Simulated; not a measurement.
# C2H4B2 at 6 levels of theory: results, times and hardware

C2H4B2 has 8 atoms, and is taken here as neutral and with spin multiplicity 1. A run at the CCSD(T)/def2-TZVPP level (180 basis functions) needed 34 s, on 2 threads of an Arm Neoverse V2.

Neighbour distances: C–C 1.35 Å, B–C 1.54 to 1.55 Å, C–H 1.09 Å, B–H 1.19 to 1.20 Å. Single points, run with an electronic-structure code. Settings: def2-TZVPP (180 functions). Each one ran with 2 threads of an Arm Neoverse V2.

| Method | Energy (hartree) | Correlation energy (hartree) | HOMO–LUMO gap (eV) | Wall time | Notes |
| --- | --- | --- | --- | --- | --- |
| PBE-D4 | −127.98994 | – | – | 2.0 s |  |
| r²SCAN-D4 | −128.09494 | – | – | 4.3 s |  |
| B3LYP-D4 | −128.21329 | – | – | 2.6 s |  |
| PBE0-D4 | −128.01383 | – | 3.03 | 2.4 s |  |
| ωB97M-V | −128.12724 | – | – | 7.0 s |  |
| CCSD(T) | −127.87792 | −0.54633 | – | 34 s | 4 frozen orbitals |

On like hardware and at like settings, r²SCAN-D4 took about 2.2 times as long as PBE-D4, ωB97M-V about 3.5 times and CCSD(T) about 17 times.

The CCSD(T) run was launched with `dft run in.yaml --threads 2 --pin off --events-out ev --progress --plain --max-ram 4352MiB`.

Times are wall-clock times, each measured once on a host shared with other jobs, which makes it rough. The times of the program are those of a development build of December 2026. Unless noted, its times include a search for a lower state from other starts. Results belong to these settings; their convergence is not shown here.
